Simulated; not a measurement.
Timings for C12H24Br3FeO3: PBE, B3LYP and more

C12H24Br3FeO3 has 43 atoms, and is taken here with a charge of +1 and with spin multiplicity 1. A run at the B3LYP-D4/def2-TZVP level (798 basis functions) finished in 14 s, on one NVIDIA H100 GPU and 2 threads of an AMD EPYC 7R13 (Zen 3), building on an earlier run.

Neighbour distances include: Fe–Br 2.37 to 2.44 Å, Fe–O 2.02 to 2.09 Å, C–O 1.45 to 1.46 Å, C–C 1.52 to 1.53 Å. Single points, computed with an electronic-structure code. Settings: def2-TZVP (798 functions); no search from other starts; density fitting; started from an earlier run. Each run used one NVIDIA H100 GPU and 2 threads of an AMD EPYC 7R13 (Zen 3).

Method      Energy (hartree)  HOMO–LUMO gap (eV)  Wall time
PBE-D4      −9681.46736       –                   8.0 s
r²SCAN-D4   −9683.23994       –                   9.0 s
B3LYP-D4    −9683.85308       1.17                14 s
BHLYP-D4    −9683.14818       3.88                16 s
r²SCAN0-D4  −9683.05585       1.65                16 s

No ratio to PBE-D4 is drawn for the higher levels, because of a start from an earlier run.

The B3LYP-D4 run was launched with:
    dft run in.yaml --threads 2 --pin off --events-out ev --progress --plain --max-ram 22528MiB --backend cuda --devices 0, --max-vram 18GiB

Times are wall-clock times, each measured once on a shared host, where other jobs can slow it. Other jobs may have used the GPU too. The program was a development build of December 2026, and later builds may differ in speed. The results hold for the settings shown, and need not be converged.
